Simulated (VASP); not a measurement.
# ZrNbGe2 at 2 levels of theory: results, times and hardware

The system is a crystal of composition ZrNbGe2. A run at the r²SCAN level (4 atoms, 12×12×10 k mesh) took 18 min in VASP, with 1 MPI rank on an AMD EPYC (Zen 5).

Cell: 4 atoms, space group P4/mmm, edges of 3.796, 3.796 and 5.358 Å, angles of 90°, 19.30 Å³ per atom. Single points with forces and stress, run with VASP 6.6.1. Settings: a 12×12×10 k mesh; no spin polarisation.

| Method | Basis | Gap (eV) | Pressure (GPa) | Wall time | Hardware | Notes |
| --- | --- | --- | --- | --- | --- | --- |
| PBE | PAW (Ge_d, Nb_sv, Zr_sv), 520 eV | none | 0.0 | 2.3 min | 1 MPI rank, Intel Xeon 6975P-C (Granite Rapids) | also fields on a grid |
| r²SCAN | PAW (Ge_d, Nb_sv, Zr_sv), 550 eV | none | −1.0 | 18 min | 1 MPI rank, AMD EPYC (Zen 5) |  |

No ratio is drawn from the two times, since the runs differ in hardware and settings. The time of r²SCAN includes a first step with PBE, which took 4.3 min.

Each step of the r²SCAN run was launched with `mpirun -np 1 vasp_std > vasp.out`.

Each time is the wall time of a single run on a host shared with other jobs, which makes it rough. Results belong to these settings; their convergence is not shown here.
